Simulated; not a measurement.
# How long does r²SCAN take for CH2AlBCuI?

CH2AlBCuI has 7 atoms, and is taken here as neutral and with spin multiplicity 1. A run at the r²SCAN-D4/def2-SVP level (113 basis functions) took 2.7 s, on 2 threads of an Arm Neoverse V1. Every run below took under ten seconds.

Neighbour distances include: Al–I 2.53 Å, Cu–Al 2.60 Å, Cu–C 1.96 Å, Cu–B 2.15 Å. Single points, computed with an electronic-structure code. Each one ran with 2 threads of an Arm Neoverse V1.
- r²SCAN-D4 (def2-SVP, 113 functions; no search from other starts; core potential): 2.7 s; energy −2244.50131 hartree
- HF (STO-3G, 66 functions): 7.5 s; energy −8772.95042 hartree

No cost ratio is given, since the runs differ in settings.

The r²SCAN-D4/def2-SVP run was launched with `dft run input.yaml --threads 2 --pin off --max-ram 4350MiB --events-out events.jsonl --progress --plain --runs-dir runs`.

Times are wall-clock times, each measured once on a host shared with other jobs, which makes it rough. The times of the program are those of a development build of December 2026. Unless noted, its times include a search for a lower state from other starts. Results belong to these settings; their convergence is not shown here.
